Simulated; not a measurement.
# What PBE and CCSD(T) cost for CH5BLiO

CH5BLiO (SMILES [Li][B](C)[OH2+]) has 9 atoms, and is taken here with a charge of +1 and with spin multiplicity 1. A run at the CCSD(T)/def2-TZVPP level (182 basis functions) took 28 s, on 2 threads of an Arm Neoverse V2. Every run below took under a minute.

Neighbour distances include: B–O 1.51 Å, B–C 1.55 Å, Li–B 2.23 Å, O–H 0.97 to 0.98 Å. Single points, run with an electronic-structure code. Settings: def2-TZVPP (182 functions). Each one ran with 2 threads of an Arm Neoverse V2.
- PBE-D4: 1.4 s; energy −148.30789 hartree
- r²SCAN-D4: 3.0 s; energy −148.42565 hartree
- B3LYP-D4: 2.2 s; energy −148.53542 hartree
- PBE0-D4: 1.9 s; energy −148.32814 hartree, HOMO–LUMO gap 5.33 eV
- ωB97M-V: 6.5 s; energy −148.44078 hartree
- CCSD(T) (3 frozen orbitals): 28 s; energy −148.21172 hartree, correlation energy −0.60697 hartree

On like hardware and at like settings, r²SCAN-D4 took about 2.2 times as long as PBE-D4, ωB97M-V about 4.8 times and CCSD(T) about 20 times.

The CCSD(T) run was launched with `dft run in.yaml --threads 2 --pin off --events-out ev --progress --plain --max-ram 4352MiB`.

Times are wall-clock times, each measured once on a shared host, where other jobs can slow it. The times of the program are those of a development build of December 2026. Unless noted, its times include a search for a lower state from other starts. Results belong to these settings; their convergence is not shown here.
